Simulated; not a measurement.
# How long does CCSD(T) take for C2H4F2Sn?

C2H4F2Sn (SMILES C[CH](F)[Sn][F]) has 9 atoms, and is taken here as neutral and with spin multiplicity 1. A run at the CCSD(T)/def2-SVP level (102 basis functions) took 15 s, on 2 threads of an Arm Neoverse V1.

Neighbour distances include: Sn–F 1.97 Å, Sn–C 2.24 Å, C–F 1.41 Å, C–C 1.51 Å. Single points, computed with an electronic-structure code. Settings: core potential. Each one ran with 2 threads of an Arm Neoverse V1.
- MP2 (def2-TZVPP, 230 functions; 8 frozen orbitals): 7.5 s; energy −491.58053 hartree, correlation energy −1.15253 hartree
- CCSD(T) (def2-SVP, 102 functions; 8 frozen orbitals): 15 s; energy −490.87772 hartree, correlation energy −0.80200 hartree

No ratio is drawn from the two times, since the runs differ in settings.

Another geometry was used too. Neighbour distances include: Sn–F 2.05 Å, Sn–C 2.34 Å, C–F 1.42 Å, C–C 1.52 Å. Single point, computed with an electronic-structure code. Settings: def2-SVP (102 functions); no search from other starts; core potential. r²SCAN-D4 took 2.0 s on 2 threads of an Arm Neoverse V1. Result: energy −492.33889 hartree.

The CCSD(T)/def2-SVP run was launched with `dft run input.yaml --threads 2 --pin off --max-ram 4350MiB --events-out events.jsonl --progress --plain --runs-dir runs`.

Each time is the wall time of a single run on a host shared with other jobs, which makes it rough. The program was a development build of December 2026, and later builds may differ in speed. Unless noted, its times include a search for a lower state from other starts. The results hold for the settings shown, and need not be converged.
